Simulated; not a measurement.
The cost of calculations on Al5As4H16

Al5As4H16 has 25 atoms, and is taken here with a charge of −1 and with spin multiplicity 1. A run at the CCSD(T)/def2-SVP level (298 basis functions) took 27 s, on one NVIDIA H100 GPU and 2 threads of an AMD EPYC 7R13 (Zen 3), building on an earlier run. Every run below took under a minute.

Neighbour distances: Al–As 2.50 to 2.54 Å, As–H 1.53 Å, Al–H 1.61 Å. Single points, run with an electronic-structure code. Settings: no search from other starts. Hardware for each run: one NVIDIA H100 GPU and 2 threads of an AMD EPYC 7R13 (Zen 3).

Method     Basis                      Energy (hartree)  Correlation energy (hartree)  HOMO–LUMO gap (eV)  Wall time  Notes
PBE-D4     def2-SVP (298 functions)   −10161.99071      –                             4.16                11 s       started from an earlier run
r²SCAN-D4  def2-TZVP (473 functions)  −10165.40355      –                             4.51                20 s       density fitting; started from an earlier run; also forces
HF         STO-3G (133 functions)     −10041.78914      –                             16.48               17 s
PBE0-D4    def2-SVP (298 functions)   −10162.40539      –                             5.97                15 s       started from an earlier run
ωB97M-V    def2-TZVP (473 functions)  −10164.92437      –                             9.53                23 s       density fitting; started from an earlier run
PBE-QIDH   def2-TZVP (473 functions)  −10162.15459      –                             –                   22 s       61 frozen orbitals; density fitting; started from an earlier run
MP2        def2-TZVP (473 functions)  −10157.49712      −1.52442                      –                   21 s       61 frozen orbitals; started from an earlier run
RPA@PBE    def2-TZVP (473 functions)  −10158.40428      −2.60380                      –                   25 s       61 frozen orbitals; started from an earlier run
CCSD(T)    def2-SVP (298 functions)   −10155.92930      −1.48854                      –                   27 s       61 frozen orbitals; started from an earlier run

No ratio to PBE-D4/def2-SVP is drawn for the higher levels, because of different settings or a start from an earlier run. A busy host probably lengthened these runs.

The CCSD(T)/def2-SVP run was launched with:
    dft run in.yaml --threads 2 --pin off --events-out ev --progress --plain --max-ram 32768MiB --backend cuda --devices 0, --max-vram 18GiB

Times are wall-clock times, each measured once on a host shared with other jobs, which makes it rough. Other jobs may have used the GPU too. The program was a development build of December 2026, and later builds may differ in speed. Results belong to these settings; their convergence is not shown here.
